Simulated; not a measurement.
W31HS64 at 3 levels of theory: results, times and hardware

The system is a supercell of composition W31HS64 with a charge of −1 per cell. A run at the HSE06 level (96 atoms, 1×1×1 shifted k mesh) needed 36 s, on one NVIDIA H100 GPU and 4 threads of an AMD EPYC 7R13 (Zen 3), building on an earlier run.

Cell: 96 atoms, edges of 12.508, 12.508 and 12.165 Å, angles of 90°, 90° and 120°, 17.17 Å³ per atom. Single points with forces, run with an electronic-structure code. Settings: no spin polarisation. Each one ran with one NVIDIA H100 GPU and 4 threads of an AMD EPYC 7R13 (Zen 3).

Method  Basis                         k mesh         Gap (eV)  Largest force (eV/Å)  Wall time  Notes
PBE     PAW (an earlier set), 420 eV  2×2×2 shifted  0.23      0.197                 14 s       started from an earlier run; also populations and analysis of states
r²SCAN  PAW (an earlier set), 500 eV  1×1×1 shifted  0.34      0.310                 6.9 s
HSE06   PAW (an earlier set), 420 eV  1×1×1 shifted  0.65      0.566                 36 s       started from an earlier run; also populations and analysis of states

No ratio to PBE is drawn for r²SCAN or HSE06, since the runs differ in settings.

Times are wall-clock times, each measured once on a host shared with other jobs, which makes it rough. Other jobs may have used the GPU too. The times of the program are those of a development build of December 2026. Gaps lie between the cell's highest filled and lowest empty level on the k mesh. The results hold for the settings shown, and need not be converged.
